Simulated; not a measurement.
# What PBE and G₀W₀@PBE cost for Bi2Te2S

The system is a crystal of composition Bi2Te2S. A run at the G₀W₀@PBE level (5 atoms, 4×4×4 k mesh) finished in 59 s, on one NVIDIA H100 GPU and 2 threads of an AMD EPYC 7R13 (Zen 3). Every run below took under five minutes.

Cell: 5 atoms, space group R-3m, edges of 10.330 Å, angles of 24.2°, 32.48 Å³ per atom. Single points, computed with an electronic-structure code. Settings: no spin polarisation.
- PBE (plane waves to 420 eV with PAW; 6×6×6 mesh; also forces, stress and populations): 9.6 s on 1 thread of an Intel Xeon Platinum 8488C (Sapphire Rapids); gap 0.24 eV, pressure −1.6 GPa, largest force 0.714 eV/Å
- r²SCAN (plane waves to 500 eV with PAW; 7×7×7 mesh; also forces, stress, bands on a path and band characters): 75 s on 1 thread of an Intel Xeon at 2.3 GHz; gap 0.46 eV, pressure −2.4 GPa, largest force 0.993 eV/Å
- HSE06 (plane waves to 420 eV with PAW; 6×6×6 mesh; also forces, stress, bands on a path and fields on a grid): 2.8 min on one NVIDIA H100 GPU and 2 threads of an AMD EPYC 7R13 (Zen 3); gap 0.59 eV, pressure −3.3 GPa, largest force 1.073 eV/Å
- PBE0 (plane waves to 420 eV with PAW; 6×6×6 mesh; also forces, stress and bands on a path): 2.8 min on one NVIDIA H100 GPU and 2 threads of an AMD EPYC 7R13 (Zen 3); gap 1.08 eV, pressure −3.3 GPa, largest force 1.132 eV/Å
- G₀W₀@HSE06 (plane waves to 420 eV with PAW; 4×4×4 mesh; 368 empty bands; screening to 100 eV; contour deformation): 82 s on one NVIDIA H100 GPU and 2 threads of an AMD EPYC 7R13 (Zen 3); gap 0.56 eV
- G₀W₀@PBE (plane waves to 420 eV with PAW; 4×4×4 mesh; 817 empty bands; screening to 170 eV; contour deformation): 59 s on one NVIDIA H100 GPU and 2 threads of an AMD EPYC 7R13 (Zen 3); gap 0.48 eV

No ratio to PBE is drawn for the higher levels, since the runs differ in hardware and settings. From PBE to HSE06 the gap goes from 0.24 to 0.59 eV. The 0.56 eV of G₀W₀@HSE06 is a quasiparticle gap; its starting point has 0.59 eV. The forces show that the atoms are well away from equilibrium.

The r²SCAN run was launched with `dft run input.yaml --threads 1 --pin off --max-ram 3584MiB --backend cpu --events-out ev --progress --plain --runs-dir out`.

Times are wall-clock times, each measured once on a shared host, where other jobs can slow it. Other jobs may have used the GPU too. The times of the program are those of a development build of December 2026. Gaps are read on the k mesh, which can miss the band edges. Results belong to these settings; their convergence is not shown here.
